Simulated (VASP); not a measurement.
# How long does r²SCAN take for BiS?

The system is a crystal of composition BiS. A run at the r²SCAN level (2 atoms, 10×10×10 k mesh) needed 58 s in VASP, with 1 MPI rank on an Intel Xeon Platinum 8481C (Sapphire Rapids). Every run below took under a minute.

Cell: 2 atoms, space group F-43m, edges of 4.547 Å, angles of 60°, 33.23 Å³ per atom. Single point, run with VASP 6.6.1. Settings: plane waves to 520 eV with PAW (Bi_d, S); an 8×8×8 k mesh; no spin polarisation. PBEsol took 31 s with 1 MPI rank on an Intel Xeon 6975P-C (Granite Rapids). Result: no gap, pressure −0.1 GPa.

Another cell: 2 atoms, space group F-43m, edges of 4.162 Å, angles of 60°, 25.48 Å³ per atom. Single point, run with VASP 6.6.1. Settings: plane waves to 550 eV with PAW (Bi_d, S); a 10×10×10 k mesh; no spin polarisation. r²SCAN took 58 s with 1 MPI rank on an Intel Xeon Platinum 8481C (Sapphire Rapids). Result: no gap, pressure 24.3 GPa.

The time of r²SCAN includes a first step with PBE, which took 14 s.

Each step of the r²SCAN run was launched with `mpirun -np 1 vasp_std > vasp.out`.

Each time is the wall time of a single run on a shared host, where other jobs can slow it. The results hold for the settings shown, and need not be converged.
